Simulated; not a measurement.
Timings for C4H7NSSi: r²SCAN, CCSD(T) and more

C4H7NSSi (SMILES Nc1sccc1[SiH3]) has 14 atoms, and is taken here as neutral and with spin multiplicity 1. A run at the CCSD(T)/def2-SVP level (141 basis functions) needed 26 s, on 2 threads of an Intel Xeon Platinum 8488C (Sapphire Rapids). Every run below took under a minute.

Neighbour distances include: C–S 1.75 Å, Si–C 1.86 Å, C–N 1.38 Å, C–C 1.37 to 1.44 Å. Single points, computed with an electronic-structure code. Each run used 2 threads of an Intel Xeon Platinum 8488C (Sapphire Rapids).

Method   Basis                       Energy (hartree)  Correlation energy (hartree)  Wall time  Notes
MP2      def2-TZVPP (337 functions)  −897.68487        −1.14972                      16 s       15 frozen orbitals
CCSD(T)  def2-SVP (141 functions)    −897.08411        −1.02520                      26 s       15 frozen orbitals

No ratio is drawn from the two times, since the runs differ in settings.

Another geometry was used too. Neighbour distances include: C–S 1.73 to 1.74 Å, Si–C 1.87 Å, C–N 1.38 Å, C–C 1.35 to 1.42 Å. Single point, computed with an electronic-structure code. Settings: def2-SVP (141 functions); no search from other starts. r²SCAN-D4 took 4.5 s on 2 threads of an Intel Xeon Platinum 8488C (Sapphire Rapids). Result: energy −898.51591 hartree, HOMO–LUMO gap 4.19 eV.

The CCSD(T)/def2-SVP run was launched with:
    dft run input.yaml --threads 2 --pin off --max-ram 5220MiB --events-out events.jsonl --progress --plain --runs-dir runs

Times are wall-clock times, each measured once on a shared host, where other jobs can slow it. The times of the program are those of a development build of December 2026. Unless noted, its times include a search for a lower state from other starts. The results hold for the settings shown, and need not be converged.
